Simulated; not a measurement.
# How long does HSE06 take for Ga2O3?

The system is a periodic cell of composition Ga2O3. A run at the HSE06 level (120 atoms, 1×1×1 k mesh) finished in 98 s, on one NVIDIA GB300 GPU and 8 threads of an Arm Neoverse V2. Every run below took under five minutes.

Cell: 120 atoms, space group C2/m, edges of 12.277, 9.142 and 11.621 Å, angles of 90°, 103.7° and 90°, 10.56 Å³ per atom. Single points with forces, populations and analysis of states, computed with an electronic-structure code. Settings: no spin polarisation.
- LDA (plane waves to 420 eV with PAW; 1×1×1 shifted mesh; symmetry off): 8.4 s on one NVIDIA H100 GPU and 2 threads of an AMD EPYC 7R13 (Zen 3); gap 3.16 eV, largest force 0.161 eV/Å
- PBE (plane waves to 420 eV with PAW; 1×1×1 shifted mesh; symmetry off): 13 s on one NVIDIA H100 GPU and 2 threads of an AMD EPYC 7R13 (Zen 3); gap 3.27 eV, largest force 0.122 eV/Å
- r²SCAN (plane waves to 500 eV with PAW; 1×1×1 mesh): 9.0 s on one NVIDIA GB300 GPU and 8 threads of an Arm Neoverse V2; gap 2.97 eV, largest force 0.144 eV/Å
- HSE06 (plane waves to 420 eV with PAW; 1×1×1 mesh): 98 s on one NVIDIA GB300 GPU and 8 threads of an Arm Neoverse V2; gap 4.15 eV, largest force 0.197 eV/Å
- PBE0 (plane waves to 420 eV with PAW; 1×1×1 shifted mesh; symmetry off): 2.3 min on one NVIDIA H100 GPU and 2 threads of an AMD EPYC 7R13 (Zen 3); gap 5.80 eV, largest force 0.176 eV/Å

No ratio to PBE is drawn for r²SCAN, HSE06 or PBE0, because of different hardware or settings or a GPU on a shared host. From PBE to PBE0 the gap goes from 3.27 to 5.80 eV.

The starting cell is the same as above. Relaxation of the atoms, run with an electronic-structure code. Further output: populations and analysis of states. Settings: plane waves to 420 eV with PAW; a 1×1×1 shifted k mesh; no spin polarisation; symmetry off. HSE06 took 1.9 min on one NVIDIA GB300 GPU and 8 threads of an Arm Neoverse V2. Result: gap 5.08 eV.

The HSE06 (relaxation) run was launched with `dft run in.yaml --threads 8 --pin off --max-ram 118750MiB --runs-dir r --events-out ev --progress --plain --backend cuda --devices 0,`.

Times are wall-clock times, each measured once on a host shared with other jobs, which makes it rough. Other jobs may have used the GPU too. The times of the program are those of a development build of December 2026. Gaps are read on the k mesh, which can miss the band edges. The results hold for the settings shown, and need not be converged.
